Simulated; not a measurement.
C3H8BrGa: results and run times by method

C3H8BrGa (SMILES C[CH2][Ga]([CH3])[Br]) has 13 atoms, and is taken here as neutral and with spin multiplicity 3, which need not be its ground state. A run at the PBE0/def2-SVPD level (203 basis functions) needed 47 s, on 2 threads of an AMD EPYC 7R43 (Zen 3). Every run below took under a minute.

Neighbour distances: Ga–Br 2.36 Å, Ga–C 1.98 to 1.99 Å, C–C 1.53 Å, C–H 1.09 to 1.10 Å. Single point, computed with an electronic-structure code. Settings: def2-SVPD (203 functions); unrestricted. PBE0 took 47 s on 2 threads of an AMD EPYC 7R43 (Zen 3). Result: energy −4616.70437 hartree.

Another geometry was used too. Neighbour distances: Ga–Br 2.32 Å, Ga–C 2.05 to 2.07 Å, C–C 1.53 Å, C–H 1.09 to 1.10 Å. Single point, run with an electronic-structure code. Settings: def2-SVP (146 functions); unrestricted; no search from other starts. r²SCAN-D4 took 15 s on 2 threads of an Intel Xeon at 2.5 GHz (Skylake/Cascade Lake). Result: energy −4617.31128 hartree.

The PBE0/def2-SVPD run was launched with:
    dft run input.yaml --threads 2 --pin off --max-ram 4350MiB --events-out events.jsonl --progress --plain --runs-dir runs

Times are wall-clock times, each measured once on a host shared with other jobs, which makes it rough. The program was a development build of December 2026, and later builds may differ in speed. Unless noted, its times include a search for a lower state from other starts. The results hold for the settings shown, and need not be converged.
